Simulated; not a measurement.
# CuTlF2 at 2 levels of theory: results, times and hardware

The system is a crystal of composition CuTlF2. A relaxation of cell and atoms at the r²SCAN+rVV10 level (4 atoms, 8×8×8 k mesh) finished in 5.5 min, on 2 threads of an Intel Xeon at 2.5 GHz (Skylake/Cascade Lake). Every run below took under ten minutes.

Starting cell: 4 atoms, space group R3m, edges of 6.630 Å, angles of 31°, 17.15 Å³ per atom. Relaxation of cell and atoms, computed with an electronic-structure code. Settings: plane waves to 500 eV with PAW; an 8×8×8 k mesh; no spin polarisation. r²SCAN+rVV10 took 5.5 min on 2 threads of an Intel Xeon at 2.5 GHz (Skylake/Cascade Lake). Result: relaxed volume 17.02 Å³/atom, no gap.

Starting cell: 4 atoms, space group R3m, edges of 6.561 Å, angles of 33.6°, 19.21 Å³ per atom. Relaxation of cell and atoms, run with an electronic-structure code. Settings: plane waves to 420 eV with PAW; a 6×6×6 k mesh; no spin polarisation. PBEsol took 1.8 min on 2 threads of an Intel Xeon at 2.5 GHz (Skylake/Cascade Lake). Result: relaxed volume 17.15 Å³/atom, no gap.

The r²SCAN+rVV10 run was launched with `dft run input.yaml --threads 2 --pin off --max-ram 2211MiB --backend cpu --events-out ev --progress --plain --runs-dir out`.

Times are wall-clock times, each measured once on a shared host, where other jobs can slow it. The program was a development build of December 2026, and later builds may differ in speed. Results belong to these settings; their convergence is not shown here.
